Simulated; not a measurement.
# Timings for Tl3B: PBE and r²SCAN

The system is a crystal of composition Tl3B. A run at the r²SCAN level (8 atoms, 4×4×10 k mesh) needed 1.9 min, on 1 thread of an Arm Neoverse V1. Every run below took under ten minutes.

Cell: 8 atoms, space group P4/mmm, edges of 11.285, 11.285 and 3.227 Å, angles of 90°, 51.37 Å³ per atom. Single points with forces and stress, run with an electronic-structure code. Settings: a 4×4×10 k mesh; no spin polarisation. Each run used 1 thread of an Arm Neoverse V1.
- PBE (plane waves to 420 eV with PAW; also bands on a path, DOS, Bader charges, populations and fields on a grid): 4.9 min; no gap, pressure 0.0 GPa, largest force 0.001 eV/Å
- r²SCAN (plane waves to 500 eV with PAW): 1.9 min; no gap, pressure −0.6 GPa, largest force 0.027 eV/Å

No ratio is drawn from the two times, since the runs differ in settings.

The r²SCAN run was launched with `dft run input.yaml --threads 1 --pin off --max-ram 2560MiB --backend cpu --events-out ev --progress --plain --runs-dir out`.

Times are wall-clock times, each measured once on a shared host, where other jobs can slow it. The program was a development build of December 2026, and later builds may differ in speed. The results hold for the settings shown, and need not be converged.
